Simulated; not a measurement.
# The cost of calculations on C5H3NO3

C5H3NO3 (SMILES N#CC1OC=COC1=O) has 12 atoms, and is taken here as neutral and with spin multiplicity 1. A run at the CCSD(T)/def2-SVP level (141 basis functions) needed 62 s, on 4 threads of an Arm Neoverse N1.

Neighbour distances: C–O 1.19 to 1.42 Å, C–N 1.16 Å, C–C 1.33 to 1.55 Å, C–H 1.09 to 1.10 Å. Single points, computed with an electronic-structure code. Each one ran with 4 threads of an Arm Neoverse N1.
- MP2 (def2-TZVPP, 321 functions; 9 frozen orbitals): 17 s; energy −471.89291 hartree, correlation energy −1.63893 hartree
- CCSD(T) (def2-SVP, 141 functions; 9 frozen orbitals): 62 s; energy −471.10756 hartree, correlation energy −1.40859 hartree

No cost ratio is given, since the runs differ in settings.

Another geometry was used too. Neighbour distances: C–O 1.19 to 1.42 Å, C–N 1.14 Å, C–C 1.33 to 1.55 Å, C–H 1.07 to 1.10 Å. Single point, run with an electronic-structure code. Settings: def2-SVP (141 functions); no search from other starts. r²SCAN-D4 took 3.3 s on 4 threads of an Arm Neoverse N1. Result: energy −472.09067 hartree.

The CCSD(T)/def2-SVP run was launched with `dft run input.yaml --threads 4 --pin off --max-ram 7830MiB --events-out events.jsonl --progress --plain --runs-dir runs`.

Times are wall-clock times, each measured once on a shared host, where other jobs can slow it. The times of the program are those of a development build of December 2026. Unless noted, its times include a search for a lower state from other starts. The results hold for the settings shown, and need not be converged.
